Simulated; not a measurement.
The cost of calculations on CH8Si

CH8Si has 10 atoms, and is taken here as neutral and with spin multiplicity 1. A run at the CCSD(T)/def2-TZVPP level (185 basis functions) needed 22 s, on 2 threads of an Arm Neoverse V2. Every run below took under a minute.

Neighbour distances: Si–H 1.48 Å, C–H 1.09 Å. No bond of normal length joins SiH4 and CH4, which come within 2.93 Å. The geometry need not be a minimum. Single points, run with an electronic-structure code. Each one ran with 2 threads of an Arm Neoverse V2.

Method     Basis                       Energy (hartree)  Correlation energy (hartree)  HOMO–LUMO gap (eV)  Wall time  Notes
LDA        def2-TZVPP (185 functions)  −330.78691        –                             –                   0.70 s
PBE-D4     def2-TZVPP (185 functions)  −332.18967        –                             –                   1.1 s
B97M-V     def2-TZVPP (185 functions)  −332.34261        –                             –                   6.0 s
r²SCAN-D4  def2-TZVPP (185 functions)  −332.35631        –                             –                   2.4 s
HF         STO-3G (22 functions)       −327.63542        –                             –                   0.05 s
B3LYP-D4   def2-TZVPP (185 functions)  −332.46099        –                             –                   1.9 s
PBE0-D4    def2-TZVPP (185 functions)  −332.23506        –                             10.81               1.7 s
ωB97M-V    def2-TZVPP (185 functions)  −332.33991        –                             –                   5.5 s
B2PLYP     def2-TZVPP (185 functions)  −332.24686        –                             –                   2.6 s      6 frozen orbitals
MP2        def2-QZVPP (367 functions)  −331.84803        −0.36425                      –                   11 s       6 frozen orbitals
RPA@PBE    def2-TZVPP (185 functions)  −332.11762        −0.67257                      –                   2.8 s      6 frozen orbitals
CCSD(T)    def2-TZVPP (185 functions)  −331.87492        −0.40286                      –                   22 s       6 frozen orbitals

With matching settings and hardware, B2PLYP/def2-TZVPP took about 2.3 times as long as PBE-D4/def2-TZVPP, RPA@PBE/def2-TZVPP about 2.4 times and CCSD(T)/def2-TZVPP about 19 times. No ratio to PBE-D4/def2-TZVPP is drawn for MP2/def2-QZVPP, since the runs differ in settings.

The CCSD(T)/def2-TZVPP run was launched with:
    dft run in.yaml --threads 2 --pin off --events-out ev --progress --plain --max-ram 4352MiB

Each time is the wall time of a single run on a shared host, where other jobs can slow it. The program was a development build of December 2026, and later builds may differ in speed. Unless noted, its times include a search for a lower state from other starts. The results hold for the settings shown, and need not be converged.
